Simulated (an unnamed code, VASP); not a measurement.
What PBE and r²SCAN cost for Rb2MgH4

The system is a periodic cell of composition Rb2MgH4. A run at the r²SCAN level (28 atoms, 4×5×3 k mesh) finished in 3.2 min in the unnamed code, on 1 thread of an Intel Xeon Platinum 8259CL (Cascade Lake).

Cell: 28 atoms, space group Pnma, edges of 8.267, 6.398 and 11.237 Å, angles of 90°, 21.23 Å³ per atom. Single points with forces, stress, populations and field gradients, computed with the unnamed code. Settings: a 4×5×3 k mesh; no spin polarisation. Each one ran with 1 thread of an Intel Xeon Platinum 8259CL (Cascade Lake).

Method  Basis        Gap (eV)  Pressure (GPa)  Largest force (eV/Å)  Wall time
PBE     PAW, 420 eV  3.89      −0.1            0.038                 1.8 min
r²SCAN  PAW, 500 eV  4.40      −0.5            0.048                 3.2 min

No cost ratio is given, since the runs differ in settings.

Another cell: 28 atoms, space group Pnma, edges of 8.770, 8.250 and 10.636 Å, angles of 90°, 27.48 Å³ per atom. Single point with forces, stress and field gradients, run with VASP 6.6.1. Settings: plane waves to 580 eV with PAW (H, Mg, Rb_sv); a 3×4×3 k mesh; no spin polarisation. r²SCAN result: gap 3.80 eV, pressure −0.2 GPa, largest force 0.096 eV/Å.

The time of r²SCAN includes a first step with PBE, which took 1.8 min. A busy host probably lengthened the run of r²SCAN.

The r²SCAN (unnamed code) run was launched with:
    dft run input.yaml --threads 1 --pin off --max-ram 2560MiB --backend cpu --events-out ev --progress --plain --runs-dir out

Times are wall-clock times, each measured once on a host shared with other jobs, which makes it rough. The times of the unnamed code are those of a development build of December 2026. Gaps are read on the k mesh, which can miss the band edges. The results hold for the settings shown, and need not be converged.
